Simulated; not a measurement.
# PtO2 at 11 levels of theory: results, times and hardware

PtO2 has 3 atoms, and is taken here with a charge of −1 and with spin multiplicity 4, which need not be its ground state. A run at the CCSD(T)/def2-TZVPPD level (139 basis functions) finished in 21 s, on 4 threads of an Arm Neoverse V1, building on an earlier run. Every run below took under a minute.

Neighbour distances: Pt–O 1.84 Å. Single points, run with an electronic-structure code. Settings: unrestricted; core potential; started from an earlier run. Hardware for each run: 4 threads of an Arm Neoverse V1.

| Method | Basis | Energy (hartree) | Correlation energy (hartree) | Wall time | Notes |
| --- | --- | --- | --- | --- | --- |
| LDA | def2-TZVPD (123 functions) | −268.62596 | – | 0.80 s | no search from other starts |
| PBE-D4 | def2-TZVPD (123 functions) | −269.75391 | – | 1.6 s | no search from other starts |
| B97M-V | def2-TZVPD (123 functions) | −269.76821 | – | 7.0 s | no search from other starts |
| r²SCAN-D4 | def2-TZVPD (123 functions) | −269.82854 | – | 3.1 s | no search from other starts |
| HSE06-D4 | def2-TZVPD (123 functions) | −269.65246 | – | 3.8 s | no search from other starts |
| LC-ωPBE | def2-TZVPD (123 functions) | −269.73610 | – | 3.7 s | no search from other starts |
| PBE0-D4 | def2-TZVPD (123 functions) | −269.65885 | – | 5.5 s |  |
| B2PLYP | def2-TZVPD (123 functions) | −269.53627 | – | 18 s | 2 frozen orbitals; no search from other starts |
| MP2 | def2-TZVPD (123 functions) | −269.02657 | −0.86292 | 2.3 s | 2 frozen orbitals; no search from other starts |
| RPA@PBE | def2-TZVPD (123 functions) | −269.39922 | −1.35965 | 2.3 s | 2 frozen orbitals; no search from other starts |
| CCSD(T) | def2-TZVPPD (139 functions) | −269.23172 | −1.06394 | 21 s | 2 frozen orbitals; no search from other starts |

No ratio to PBE-D4/def2-TZVPD is drawn for the higher levels, because of different settings or a start from an earlier run. The highest filled level lies above zero in at least one run, where the extra charge is then held only by the finite basis. The T1 diagnostic reaches 0.059, so coupled cluster is less dependable here than usual.

The CCSD(T)/def2-TZVPPD run was launched with `dft run in.yaml --threads 4 --pin off --events-out ev --progress --plain --max-ram 3916MiB`.

Each time is the wall time of a single run on a shared host, where other jobs can slow it. The times of the program are those of a development build of December 2026. Unless noted, its times include a search for a lower state from other starts. Results belong to these settings; their convergence is not shown here.
